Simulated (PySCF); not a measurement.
Timings for TlNH6: TPSS and ωB97X

TlNH6 has 8 atoms, and is taken here as neutral and with spin multiplicity 1. A run at the ωB97X level (70 basis functions) took 3.4 s in PySCF, on 2 threads of an Arm Neoverse V1, building on an earlier run. Every run below took under ten seconds.

Neighbour distances: Tl–N 2.55 Å, Tl–H 1.75 Å, N–H 1.02 Å. Single points with forces, run with PySCF 2.14.0. Settings: Tl def2-SVP with ECP60, H def2-SVP, N def2-SVP (70 functions); density fitting; started from an earlier run. Each one ran with 2 threads of an Arm Neoverse V1.

Method  Energy (hartree)  HOMO–LUMO gap (eV)  Dipole (D)  Wall time
TPSS    −230.73238        5.44                4.52        4.8 s
ωB97X   −230.79218        11.16               4.44        3.4 s

No ratio is drawn from the two times, because of a start from an earlier run.

The ωB97X run was launched with:
    OMP_NUM_THREADS=2 python run.py

Each time is the wall time of a single run on a host shared with other jobs, which makes it rough. Results belong to these settings; their convergence is not shown here.
